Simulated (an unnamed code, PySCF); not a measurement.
# What r²SCAN and CCSD(T) cost for C3H8BrGeN

C3H8BrGeN (SMILES [NH2][GeH]([Br])[CH]1CC1) has 14 atoms, and is taken here as neutral and with spin multiplicity 1. A run at the CCSD(T)/def2-SVP level (160 basis functions) took 68 s in the unnamed code, on 4 threads of an Arm Neoverse V1.

Neighbour distances include: Ge–Br 2.35 Å, Ge–N 1.82 Å, Ge–C 1.92 Å, C–C 1.49 to 1.51 Å. Single points, run with the unnamed code. Hardware for each run: 4 threads of an Arm Neoverse V1.

| Method | Basis | Energy (hartree) | Correlation energy (hartree) | Wall time | Notes |
| --- | --- | --- | --- | --- | --- |
| MP2 | def2-TZVPP (332 functions) | −4821.85186 | −1.25148 | 12 s | 22 frozen orbitals |
| CCSD(T) | def2-SVP (160 functions) | −4820.94309 | −1.11940 | 68 s | 22 frozen orbitals |

No ratio is drawn from the two times, since the runs differ in settings.

Another geometry was used too. Neighbour distances include: Ge–Br 2.28 Å, Ge–N 1.82 Å, Ge–C 1.96 Å, C–C 1.49 to 1.50 Å. TDDFT calculation with polarisability, run with PySCF 2.14.0 (with in-house routines). Settings: def2-SVPD (223 functions); density fitting; PBE0 (6 singlets and 2 triplets). Result: lowest singlet excitation 6.21 eV, HOMO–LUMO gap 7.52 eV.

Another geometry was used too. Neighbour distances include: Ge–Br 2.32 Å, Ge–N 1.81 Å, Ge–C 1.96 Å, C–C 1.49 to 1.50 Å. Single point, computed with the unnamed code. Settings: def2-SVP (160 functions); no search from other starts. r²SCAN-D4 took 2.9 s on 4 threads of an Arm Neoverse V1. Result: energy −4824.26139 hartree.

The CCSD(T)/def2-SVP run was launched with `dft run input.yaml --threads 4 --pin off --max-ram 7830MiB --events-out events.jsonl --progress --plain --runs-dir runs`.

Times are wall-clock times, each measured once on a shared host, where other jobs can slow it. The unnamed code was a development build of December 2026, and later builds may differ in speed. Unless noted, its times include a search for a lower state from other starts. The results hold for the settings shown, and need not be converged.
